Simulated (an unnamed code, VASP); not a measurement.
# How long does r²SCAN take for Cs2ZrI6?

The system is a crystal of composition Cs2ZrI6. A relaxation of cell and atoms at the r²SCAN+rVV10 level (9 atoms, 6×6×6 k mesh) took 4.1 min in the unnamed code, on 4 threads of an Arm Neoverse V2.

Starting cell: 9 atoms, space group P-3m1, edges of 8.078, 8.078 and 6.724 Å, angles of 90°, 90° and 120°, 42.22 Å³ per atom. Relaxation of cell and atoms, run with the unnamed code. Further output: fields on a grid. Settings: plane waves to 500 eV with PAW; a 6×6×6 k mesh; no spin polarisation. r²SCAN+rVV10 took 4.1 min on 4 threads of an Arm Neoverse V2. Result: relaxed volume 42.93 Å³/atom, gap 2.03 eV.

The cell is the same as at the start above. Single point with forces and stress, computed with VASP 6.6.1. Settings: plane waves to 500 eV with PAW (Cs_sv, I, Zr_sv); a 6×6×4 k mesh; no spin polarisation; PBEsol. Result: gap 1.70 eV, pressure 0.0 GPa, largest force 0.007 eV/Å.

The r²SCAN+rVV10 run was launched with `dft run input.yaml --threads 4 --pin off --max-ram 4608MiB --backend cpu --events-out ev --progress --plain --runs-dir out`.

Times are wall-clock times, each measured once on a host shared with other jobs, which makes it rough. The times of the unnamed code are those of a development build of December 2026. Gaps are read on the k mesh, which can miss the band edges. Results belong to these settings; their convergence is not shown here.
